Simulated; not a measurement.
How long does CCSD(T) take for C4H9OPSi?

C4H9OPSi (SMILES CC1C=CO[SiH]1P) has 16 atoms, and is taken here as neutral and with spin multiplicity 1. A run at the CCSD(T)/def2-SVP level (151 basis functions) needed 17 s, on 2 threads of an Intel Xeon 6975P-C (Granite Rapids).

Neighbour distances include: Si–P 2.28 Å, Si–O 1.72 Å, Si–C 1.92 Å, C–O 1.37 Å. Single points, run with an electronic-structure code. Each run used 2 threads of an Intel Xeon 6975P-C (Granite Rapids).

Method   Basis                       Energy (hartree)  Correlation energy (hartree)  Wall time  Notes
MP2      def2-TZVPP (365 functions)  −862.54775        −1.16849                      12 s       15 frozen orbitals
CCSD(T)  def2-SVP (151 functions)    −861.94126        −1.05030                      17 s       15 frozen orbitals

No ratio is drawn from the two times, since the runs differ in settings.

Another geometry was used too. Neighbour distances include: Si–P 2.23 Å, Si–O 1.65 Å, Si–C 1.92 Å, C–O 1.37 Å. Single point, computed with an electronic-structure code. Settings: def2-SVP (151 functions); no search from other starts. r²SCAN-D4 took 1.8 s on 2 threads of an Intel Xeon 6975P-C (Granite Rapids). Result: energy −863.37048 hartree, HOMO–LUMO gap 5.18 eV.

The CCSD(T)/def2-SVP run was launched with:
    dft run input.yaml --threads 2 --pin off --max-ram 5220MiB --events-out events.jsonl --progress --plain --runs-dir runs

Times are wall-clock times, each measured once on a shared host, where other jobs can slow it. The program was a development build of December 2026, and later builds may differ in speed. Unless noted, its times include a search for a lower state from other starts. Results belong to these settings; their convergence is not shown here.
